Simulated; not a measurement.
# Timings for CHAlCaFO: HF and r²SCAN

CHAlCaFO has 6 atoms, and is taken here with a charge of −1 and with spin multiplicity 1. A run at the r²SCAN-D4/def2-SVPD level (125 basis functions) needed 3.3 s, on 2 threads of an Arm Neoverse V1. Every run below took under ten seconds.

Neighbour distances include: Ca–Al 2.88 Å, Ca–F 1.92 Å, Ca–O 2.97 Å, Ca–C 2.44 Å. Single points, run with an electronic-structure code. Hardware for each run: 2 threads of an Arm Neoverse V1.

| Method | Basis | Energy (hartree) | Wall time | Notes |
| --- | --- | --- | --- | --- |
| r²SCAN-D4 | def2-SVPD (125 functions) | −1133.33597 | 3.3 s | no search from other starts |
| HF | STO-3G (38 functions) | −1118.46807 | 0.26 s |  |

No ratio is drawn from the two times, since the runs differ in settings.

The r²SCAN-D4/def2-SVPD run was launched with `dft run input.yaml --threads 2 --pin off --max-ram 4350MiB --events-out events.jsonl --progress --plain --runs-dir runs`.

Times are wall-clock times, each measured once on a shared host, where other jobs can slow it. The times of the program are those of a development build of December 2026. Unless noted, its times include a search for a lower state from other starts. The results hold for the settings shown, and need not be converged.
